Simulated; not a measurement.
# How long does PBE0 take for Ga7As7H20?

Ga7As7H20 has 34 atoms, and is taken here with a charge of +1 and with spin multiplicity 2. A run at the PBE0-D4/def2-TZVP level (792 basis functions) finished in 60 s, on one NVIDIA H100 GPU and 4 threads of an AMD EPYC 7R13 (Zen 3).

Neighbour distances: Ga–As 2.45 to 2.56 Å, As–H 1.53 Å, Ga–H 1.57 to 1.58 Å. Single points, run with an electronic-structure code. Settings: def2-TZVP (792 functions); unrestricted; no search from other starts; density fitting. Each one ran with one NVIDIA H100 GPU and 4 threads of an AMD EPYC 7R13 (Zen 3).

| Method | Energy (hartree) | Wall time | Notes |
| --- | --- | --- | --- |
| PBE-D4 | −29132.81779 | 22 s | started from an earlier run |
| PBE0-D4 | −29133.56256 | 60 s |  |

No ratio is drawn from the two times, since the runs differ in settings.

The PBE0-D4 run was launched with `dft run in.yaml --threads 4 --pin off --events-out ev --progress --plain --max-ram 63488MiB --backend cuda --devices 0, --max-vram 37GiB`.

Each time is the wall time of a single run on a host shared with other jobs, which makes it rough. Other jobs may have used the GPU too. The times of the program are those of a development build of December 2026. Results belong to these settings; their convergence is not shown here.
